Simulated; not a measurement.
# How long does r²SCAN take for HgIBr?

The system is a crystal of composition HgIBr. A relaxation of cell and atoms at the r²SCAN+rVV10 level (6 atoms, 6×4×4 k mesh) needed 4.8 min, on 2 threads of an Intel Xeon at 2.7 GHz. Every run below took under five minutes.

Starting cell: 6 atoms, space group Pmmn, edges of 4.138, 5.909 and 8.548 Å, angles of 90°, 34.84 Å³ per atom. Relaxation of cell and atoms, run with an electronic-structure code. Settings: plane waves to 500 eV with PAW; a 6×4×4 k mesh; no spin polarisation. r²SCAN+rVV10 took 4.8 min on 2 threads of an Intel Xeon at 2.7 GHz. Result: relaxed volume 33.93 Å³/atom, gap 1.28 eV.

Starting cell: 6 atoms, space group Pmmn, edges of 4.283, 5.191 and 10.676 Å, angles of 90°, 39.55 Å³ per atom. Relaxation of cell and atoms, computed with an electronic-structure code. Settings: plane waves to 420 eV with PAW; a 6×4×2 k mesh; no spin polarisation. PBEsol took 3.0 min on 2 threads of an Arm Neoverse V1. Result: relaxed volume 34.81 Å³/atom, gap 0.98 eV.

The r²SCAN+rVV10 run was launched with `dft run input.yaml --threads 2 --pin off --max-ram 2211MiB --backend cpu --events-out ev --progress --plain --runs-dir out`.

Times are wall-clock times, each measured once on a host shared with other jobs, which makes it rough. The times of the program are those of a development build of December 2026. Gaps are read on the k mesh, which can miss the band edges. Results belong to these settings; their convergence is not shown here.
